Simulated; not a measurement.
# The cost of calculations on C2H5FN2

C2H5FN2 (SMILES NC(N)=CF) has 10 atoms, and is taken here as neutral and with spin multiplicity 1. A run at the CCSD(T)/def2-TZVPP level (225 basis functions) finished in 53 s, on 4 threads of an Intel Xeon Platinum 8488C (Sapphire Rapids). Every run below took under a minute.

Neighbour distances include: C–F 1.36 Å, C–N 1.39 to 1.40 Å, C–C 1.33 Å, N–H 1.01 Å. Single points, run with an electronic-structure code. Each run used 4 threads of an Intel Xeon Platinum 8488C (Sapphire Rapids).

| Method | Basis | Energy (hartree) | Correlation energy (hartree) | HOMO–LUMO gap (eV) | Dipole (D) | Wall time | Notes |
| --- | --- | --- | --- | --- | --- | --- | --- |
| LDA | def2-TZVPP (225 functions) | −286.42062 | – | 4.72 | – | 0.70 s |  |
| BLYP-D4 | def2-TZVPP (225 functions) | −288.60481 | – | 4.50 | – | 0.95 s |  |
| B97M-V | def2-TZVPP (225 functions) | −288.61066 | – | 5.15 | – | 3.3 s |  |
| r²SCAN-D4 | def2-TZVPP (225 functions) | −288.51801 | – | 5.39 | 1.83 | 2.0 s | also forces |
| HSE06-D4 | def2-TZVPP (225 functions) | −288.34166 | – | 5.94 | – | 1.5 s |  |
| LC-ωPBE | def2-TZVPP (225 functions) | −288.49124 | – | 11.45 | – | 1.3 s |  |
| PBE0-D4 | def2-TZVPP (225 functions) | −288.35599 | – | 6.70 | – | 1.3 s |  |
| B2PLYP | def2-TZVPP (225 functions) | −288.45516 | – | – | – | 2.7 s | 5 frozen orbitals |
| MP2 | def2-QZVPP (435 functions) | −288.15500 | −1.06628 | – | – | 11 s | 5 frozen orbitals |
| RPA@PBE | def2-TZVPP (225 functions) | −288.56954 | −1.54873 | – | – | 2.8 s | 5 frozen orbitals |
| CCSD(T) | def2-TZVPP (225 functions) | −288.13008 | −1.05478 | – | – | 53 s | 5 frozen orbitals |

With matching settings and hardware, B2PLYP/def2-TZVPP took about 0.82 times as long as B97M-V/def2-TZVPP, RPA@PBE/def2-TZVPP about 0.84 times and CCSD(T)/def2-TZVPP about 16 times. A ratio under one can come from fewer iterations or a quieter host. No ratio to B97M-V/def2-TZVPP is drawn for MP2/def2-QZVPP, since the runs differ in settings.

The CCSD(T)/def2-TZVPP run was launched with `dft run in.yaml --threads 4 --pin off --events-out ev --progress --plain --max-ram 10444MiB`.

Times are wall-clock times, each measured once on a host shared with other jobs, which makes it rough. The program was a development build of December 2026, and later builds may differ in speed. Unless noted, its times include a search for a lower state from other starts. Results belong to these settings; their convergence is not shown here.
